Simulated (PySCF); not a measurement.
The cost of calculations on C2H7GeN3Si

C2H7GeN3Si (SMILES [SiH3]c1c[n]([GeH3])nn1) has 14 atoms, and is taken here as neutral and with spin multiplicity 1. An NMR calculation at the PBE0/pcSseg-1 level (185 basis functions) needed 43 s in PySCF, on 1 thread of an Arm Neoverse N1.

Neighbour distances include: Ge–N 1.84 Å, Si–C 1.87 Å, N–N 1.27 to 1.35 Å, C–N 1.35 to 1.36 Å. NMR calculations with field gradients, run with PySCF 2.14.0 (with in-house routines). Settings: pcSseg-1 (185 functions); density fitting. Each run used 1 thread of an Arm Neoverse N1.

Method  Mean C shielding (ppm)  Mean H shielding (ppm)  HOMO–LUMO gap (eV)  Wall time  Notes
OLYP    51.5                    26.45                   4.82                78 s       also a triplet excitation and fields on a grid
PBE0    47.1                    26.33                   7.23                43 s

No ratio is drawn from the two times, since the runs differ in settings.

Each time is the wall time of a single run on a host shared with other jobs, which makes it rough. Results belong to these settings; their convergence is not shown here.
